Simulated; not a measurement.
Zn47CO48: results and run times by method

The system is a supercell of composition Zn47CO48 with a charge of +2 per cell. A run at the HSE06 level (96 atoms, 1×1×1 k mesh) needed 17 s, on one NVIDIA H100 GPU and 4 threads of an AMD EPYC 7R13 (Zen 3), building on an earlier run.

Cell: 96 atoms, edges of 11.362, 11.362 and 10.588 Å, angles of 90°, 90° and 120°, 12.33 Å³ per atom. Single points with forces, computed with an electronic-structure code. Settings: a 1×1×1 k mesh; no spin polarisation. Hardware for each run: one NVIDIA H100 GPU and 4 threads of an AMD EPYC 7R13 (Zen 3).

Method  Basis                         Gap (eV)  Largest force (eV/Å)  Wall time  Notes
PBE     PAW (an earlier set), 420 eV  0.69      0.018                 3.4 s      started from an earlier run
r²SCAN  PAW (an earlier set), 500 eV  1.10      0.140                 5.1 s
HSE06   PAW (an earlier set), 420 eV  2.39      0.506                 17 s       started from an earlier run; also populations and analysis of states

No ratio to PBE is drawn for r²SCAN or HSE06, since the runs differ in settings. The gap is 1.70 eV wider with HSE06 than with PBE.

Times are wall-clock times, each measured once on a host shared with other jobs, which makes it rough. Other jobs may have used the GPU too. The program was a development build of December 2026, and later builds may differ in speed. Gaps lie between the cell's highest filled and lowest empty level on the k mesh. Results belong to these settings; their convergence is not shown here.
